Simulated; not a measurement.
C4H12GaN at 2 levels of theory: results, times and hardware

C4H12GaN (SMILES C=C[N+](C)(C)[GaH3-]) has 18 atoms, and is taken here as neutral and with spin multiplicity 1. A run at the r²SCAN-D4/def2-SVP level (162 basis functions) took 3.3 s, on 4 threads of an Arm Neoverse V2.

Neighbour distances include: Ga–N 2.11 Å, C–N 1.42 to 1.46 Å, C–C 1.32 Å, Ga–H 1.54 Å. Single points, run with an electronic-structure code. Hardware for each run: 4 threads of an Arm Neoverse V2.

Method     Basis                     Energy (hartree)  Wall time  Notes
r²SCAN-D4  def2-SVP (162 functions)  −2138.66351       3.3 s      no search from other starts
HF         STO-3G (55 functions)     −2111.18765       0.30 s

No ratio is drawn from the two times, since the runs differ in settings.

The r²SCAN-D4/def2-SVP run was launched with:
    dft run input.yaml --threads 4 --pin off --max-ram 7830MiB --events-out events.jsonl --progress --plain --runs-dir runs

Each time is the wall time of a single run on a host shared with other jobs, which makes it rough. The program was a development build of December 2026, and later builds may differ in speed. Unless noted, its times include a search for a lower state from other starts. The results hold for the settings shown, and need not be converged.
